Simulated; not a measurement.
# How long does CCSD(T) take for B2SiNH3?

B2SiNH3 has 7 atoms, and is taken here as neutral and with spin multiplicity 1. A run at the CCSD(T)/def2-TZVP level (148 basis functions) needed 29 s, on 1 thread of an Arm Neoverse V1. Every run below took under a minute.

Neighbour distances include: B–Si 1.95 Å, B–N 1.43 Å, B–B 2.07 Å, N–H 1.01 Å. Single points, computed with an electronic-structure code. Hardware for each run: 1 thread of an Arm Neoverse V1.
- r²SCAN-D4 (def2-SVP, 75 functions; no search from other starts): 2.3 s; energy −395.44809 hartree
- HF (STO-3G, 27 functions): 0.16 s; energy −389.80493 hartree

No ratio is drawn from the two times, since the runs differ in settings.

Another geometry was used too. Neighbour distances include: B–Si 2.01 Å, B–N 1.43 Å, B–B 2.06 Å, N–H 1.02 Å. Single point, computed with an electronic-structure code. Settings: def2-TZVP (148 functions). CCSD(T) (8 frozen orbitals) took 29 s on 1 thread of an Arm Neoverse V1. Result: energy −395.05770 hartree, correlation energy −0.55592 hartree.

The CCSD(T)/def2-TZVP run was launched with `dft run input.yaml --threads 1 --pin off --max-ram 2610MiB --events-out events.jsonl --progress --plain --runs-dir runs`.

Each time is the wall time of a single run on a shared host, where other jobs can slow it. The program was a development build of December 2026, and later builds may differ in speed. Unless noted, its times include a search for a lower state from other starts. Results belong to these settings; their convergence is not shown here.
